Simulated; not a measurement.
# How long does CCSD(T) take for BSnNH5?

BSnNH5 has 8 atoms, and is taken here with a charge of +1 and with spin multiplicity 1. A run at the CCSD(T)/def2-TZVPP level (182 basis functions) needed 63 s, on 2 threads of an Arm Neoverse V2. Every run below took under five minutes.

Neighbour distances include: Sn–N 2.22 Å, B–N 1.29 Å, Sn–H 1.69 Å, N–H 1.01 Å. Single points, computed with an electronic-structure code. Settings: def2-TZVPP (182 functions); core potential. Each run used 2 threads of an Arm Neoverse V2.

| Method | Energy (hartree) | Correlation energy (hartree) | HOMO–LUMO gap (eV) | Wall time | Notes |
| --- | --- | --- | --- | --- | --- |
| PBE-D4 | −296.54082 | – | – | 1.9 s |  |
| r²SCAN-D4 | −296.68966 | – | – | 3.8 s |  |
| B3LYP-D4 | −296.75281 | – | – | 2.6 s |  |
| PBE0-D4 | −296.56259 | – | 7.18 | 2.3 s |  |
| ωB97M-V | −296.57002 | – | – | 8.5 s |  |
| CCSD(T) | −295.84223 | −0.65759 | – | 63 s | 6 frozen orbitals |

On like hardware and at like settings, r²SCAN-D4 took about 2.0 times as long as PBE-D4, ωB97M-V about 4.5 times and CCSD(T) about 33 times.

The CCSD(T) run was launched with `dft run in.yaml --threads 2 --pin off --events-out ev --progress --plain --max-ram 4352MiB`.

Each time is the wall time of a single run on a shared host, where other jobs can slow it. The times of the program are those of a development build of December 2026. Unless noted, its times include a search for a lower state from other starts. Results belong to these settings; their convergence is not shown here.
